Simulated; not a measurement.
The cost of calculations on C2H10SSi3

C2H10SSi3 (SMILES [SiH3]C1([SiH3])CS[SiH2]1) has 16 atoms, and is taken here as neutral and with spin multiplicity 1. A run at the r²SCAN-D4/def2-SVP level (150 basis functions) needed 2.4 s, on 4 threads of an Arm Neoverse V1. Every run below took under ten seconds.

Neighbour distances include: Si–S 2.15 Å, C–S 1.84 Å, Si–C 1.91 Å, C–C 1.54 Å. Single points, run with an electronic-structure code. Hardware for each run: 4 threads of an Arm Neoverse V1.

Method     Basis                     Energy (hartree)  Wall time  Notes
r²SCAN-D4  def2-SVP (150 functions)  −1348.28800       2.4 s      no search from other starts
HF         STO-3G (56 functions)     −1330.65709       0.24 s

No cost ratio is given, since the runs differ in settings.

The r²SCAN-D4/def2-SVP run was launched with:
    dft run input.yaml --threads 4 --pin off --max-ram 7830MiB --events-out events.jsonl --progress --plain --runs-dir runs

Each time is the wall time of a single run on a shared host, where other jobs can slow it. The program was a development build of December 2026, and later builds may differ in speed. Unless noted, its times include a search for a lower state from other starts. The results hold for the settings shown, and need not be converged.
